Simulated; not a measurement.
Rb3ScBr6: results and run times by method

The system is a crystal of composition Rb3ScBr6. A run at the r²SCAN level (10 atoms, 4×4×4 k mesh) needed 76 s, on 2 threads of an Intel Xeon at 2.7 GHz.

Cell: 10 atoms, space group Fm-3m, edges of 8.359 Å, angles of 60°, 41.30 Å³ per atom. Single points with forces, stress, Bader charges and fields on a grid, run with an electronic-structure code. Settings: no spin polarisation.

Method  Basis        k mesh  Gap (eV)  Pressure (GPa)  Largest force (eV/Å)  Wall time  Hardware
PBE     PAW, 420 eV  6×6×6   3.28      −0.1            0.020                 72 s       1 thread, Arm Neoverse V1
PBEsol  PAW, 420 eV  4×4×4   3.25      −1.0            0.158                 48 s       2 threads, Intel Xeon at 2.7 GHz
r²SCAN  PAW, 500 eV  4×4×4   3.70      −0.6            0.047                 76 s       2 threads, Intel Xeon at 2.7 GHz

No ratio to PBE is drawn for r²SCAN, since the runs differ in hardware and settings.

The r²SCAN run was launched with:
    dft run input.yaml --threads 2 --pin off --max-ram 4096MiB --backend cpu --events-out ev --progress --plain --runs-dir out

Each time is the wall time of a single run on a shared host, where other jobs can slow it. The program was a development build of December 2026, and later builds may differ in speed. Gaps are read on the k mesh, which can miss the band edges. Results belong to these settings; their convergence is not shown here.
